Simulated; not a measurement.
The cost of calculations on CH8GeN2

CH8GeN2 (SMILES [CH3][GeH]([NH2])[NH2]) has 12 atoms, and is taken here as neutral and with spin multiplicity 1. A run at the CCSD(T)/def2-TZVPP level (253 basis functions) needed 2.2 min, on 4 threads of an Intel Xeon Platinum 8259CL (Cascade Lake). Every run below took under five minutes.

Neighbour distances include: Ge–N 1.84 to 1.85 Å, Ge–C 1.94 Å, Ge–H 1.55 Å, N–H 1.01 Å. Single points, computed with an electronic-structure code. Each run used 4 threads of an Intel Xeon Platinum 8259CL (Cascade Lake).

Method     Basis                       Energy (hartree)  Correlation energy (hartree)  HOMO–LUMO gap (eV)  Dipole (D)  Wall time  Notes
PBE-D4     def2-TZVPP (253 functions)  −2229.02292       –                             5.64                1.14        2.6 s      also forces
r²SCAN-D4  def2-TZVPP (253 functions)  −2229.43525       –                             6.62                1.17        4.2 s      also forces
PBE0-D4    def2-TZVPP (253 functions)  −2229.09491       –                             7.90                –           3.0 s
ωB97M-V    def2-TZVPP (253 functions)  −2229.33753       –                             11.67               1.23        10 s       also forces
ωB97X-V    def2-TZVPP (253 functions)  −2229.29501       –                             12.21               –           7.5 s
B2PLYP     def2-TZVPP (253 functions)  −2229.03462       –                             –                   –           6.0 s      12 frozen orbitals
MP2        def2-QZVPP (500 functions)  −2228.12732       −1.18274                      –                   –           24 s       12 frozen orbitals
CCSD(T)    def2-TZVPP (253 functions)  −2227.83700       −0.94202                      –                   –           2.2 min    12 frozen orbitals

With matching settings and hardware, r²SCAN-D4/def2-TZVPP took about 1.6 times as long as PBE-D4/def2-TZVPP, and ωB97M-V/def2-TZVPP about 3.9 times. No ratio to PBE-D4/def2-TZVPP is drawn for the other higher levels, since the runs differ in settings.

The CCSD(T)/def2-TZVPP run was launched with:
    dft run in.yaml --threads 4 --pin off --events-out ev --progress --plain --max-ram 10444MiB

Times are wall-clock times, each measured once on a host shared with other jobs, which makes it rough. The program was a development build of December 2026, and later builds may differ in speed. Unless noted, its times include a search for a lower state from other starts. Results belong to these settings; their convergence is not shown here.
